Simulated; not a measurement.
# The cost of calculations on CHGeMgS

CHGeMgS (SMILES [S]=[Ge]1[C][MgH-]1) has 5 atoms, and is taken here with a charge of −1 and with spin multiplicity 1. A run at the r²SCAN-D4/def2-SVPD level (114 basis functions) finished in 3.6 s, on 2 threads of an Intel Xeon at 2.5 GHz (Skylake/Cascade Lake). Every run below took under ten seconds.

Neighbour distances include: Ge–S 2.14 Å, Mg–Ge 2.72 Å, Ge–C 1.81 Å, Mg–C 2.06 Å. Single points, computed with an electronic-structure code. Hardware for each run: 2 threads of an Intel Xeon at 2.5 GHz (Skylake/Cascade Lake).

| Method | Basis | Energy (hartree) | Wall time | Notes |
| --- | --- | --- | --- | --- |
| r²SCAN-D4 | def2-SVPD (114 functions) | −2713.41322 | 3.6 s | no search from other starts |
| HF | STO-3G (42 functions) | −2679.68137 | 0.93 s |  |

No cost ratio is given, since the runs differ in settings.

The r²SCAN-D4/def2-SVPD run was launched with `dft run input.yaml --threads 2 --pin off --max-ram 4350MiB --events-out events.jsonl --progress --plain --runs-dir runs`.

Times are wall-clock times, each measured once on a shared host, where other jobs can slow it. The times of the program are those of a development build of December 2026. Unless noted, its times include a search for a lower state from other starts. The results hold for the settings shown, and need not be converged.
